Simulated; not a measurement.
# The cost of calculations on C2H2NS

C2H2NS has 6 atoms, and is taken here with a charge of +1 and with spin multiplicity 1. A run at the CCSD(T)/def2-TZVPP level (163 basis functions) took 35 s, on 2 threads of an Arm Neoverse V1. Every run below took under a minute.

Neighbour distances: N–S 1.69 Å, C–S 1.72 Å, C–N 1.27 to 1.41 Å, C–H 1.09 Å. Single points, computed with an electronic-structure code. Settings: def2-TZVPP (163 functions). Each one ran with 2 threads of an Arm Neoverse V1.
- PBE-D4: 1.6 s; energy −529.64653 hartree
- r²SCAN-D4: 3.8 s; energy −529.86136 hartree
- B3LYP-D4: 2.2 s; energy −529.98530 hartree
- PBE0-D4: 2.4 s; energy −529.66875 hartree, HOMO–LUMO gap 4.74 eV
- ωB97M-V: 7.5 s; energy −529.89600 hartree
- CCSD(T) (8 frozen orbitals): 35 s; energy −529.21595 hartree, correlation energy −0.71531 hartree

On like hardware and at like settings, r²SCAN-D4 took about 2.4 times as long as PBE-D4, ωB97M-V about 4.7 times and CCSD(T) about 22 times.

The CCSD(T) run was launched with `dft run in.yaml --threads 2 --pin off --events-out ev --progress --plain --max-ram 4352MiB`.

Each time is the wall time of a single run on a shared host, where other jobs can slow it. The times of the program are those of a development build of December 2026. Unless noted, its times include a search for a lower state from other starts. Results belong to these settings; their convergence is not shown here.
